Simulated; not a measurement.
# Timings for ZnSiPH2: HF and r²SCAN

ZnSiPH2 (SMILES P=[Si][ZnH]) has 5 atoms, and is taken here as neutral and with spin multiplicity 2. A run at the r²SCAN-D4/def2-SVP level (77 basis functions) finished in 6.9 s, on 1 thread of an Arm Neoverse V1. Every run below took under a minute.

Neighbour distances: Zn–Si 2.39 Å, Si–P 2.15 Å, Zn–H 1.62 Å, P–H 1.41 Å. Single points, computed with an electronic-structure code. Settings: unrestricted. Each run used 1 thread of an Arm Neoverse V1.

| Method | Basis | Energy (hartree) | Wall time | Notes |
| --- | --- | --- | --- | --- |
| r²SCAN-D4 | def2-SVP (77 functions) | −2410.81583 | 6.9 s | no search from other starts |
| HF | STO-3G (38 functions) | −2381.05926 | 16 s |  |

No cost ratio is given, since the runs differ in settings. ⟨S²⟩ of the unrestricted determinant reaches 3.10, against 0.75 for a pure spin state.

The r²SCAN-D4/def2-SVP run was launched with `dft run input.yaml --threads 1 --pin off --max-ram 2610MiB --events-out events.jsonl --progress --plain --runs-dir runs`.

Each time is the wall time of a single run on a host shared with other jobs, which makes it rough. The program was a development build of December 2026, and later builds may differ in speed. Unless noted, its times include a search for a lower state from other starts. The results hold for the settings shown, and need not be converged.
